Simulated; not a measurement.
# How long does CCSD(T) take for AlH2S?

AlH2S has 4 atoms, and is taken here with a charge of −1 and with spin multiplicity 1. A run at the CCSD(T)/def2-TZVPPD level (133 basis functions) took 2.8 s, on 2 threads of an Arm Neoverse V2. Every run below took under ten seconds.

Neighbour distances: Al–S 2.09 Å, Al–H 1.63 Å. Single points, computed with an electronic-structure code. Settings: def2-TZVPPD (133 functions). Hardware for each run: 2 threads of an Arm Neoverse V2.
- PBE-D4: 0.95 s; energy −641.61799 hartree
- r²SCAN-D4: 2.4 s; energy −641.87413 hartree
- B3LYP-D4: 1.5 s; energy −641.98008 hartree
- PBE0-D4: 1.4 s; energy −641.67354 hartree, HOMO–LUMO gap 4.50 eV
- ωB97M-V: 4.8 s; energy −641.88428 hartree
- CCSD(T) (10 frozen orbitals): 2.8 s; energy −641.01707 hartree, correlation energy −0.31429 hartree

With matching settings and hardware, ωB97M-V took about 2.0 times as long as r²SCAN-D4, and CCSD(T) about 1.2 times.

The CCSD(T) run was launched with `dft run in.yaml --threads 2 --pin off --events-out ev --progress --plain --max-ram 4352MiB`.

Each time is the wall time of a single run on a host shared with other jobs, which makes it rough. The program was a development build of December 2026, and later builds may differ in speed. Unless noted, its times include a search for a lower state from other starts. Results belong to these settings; their convergence is not shown here.
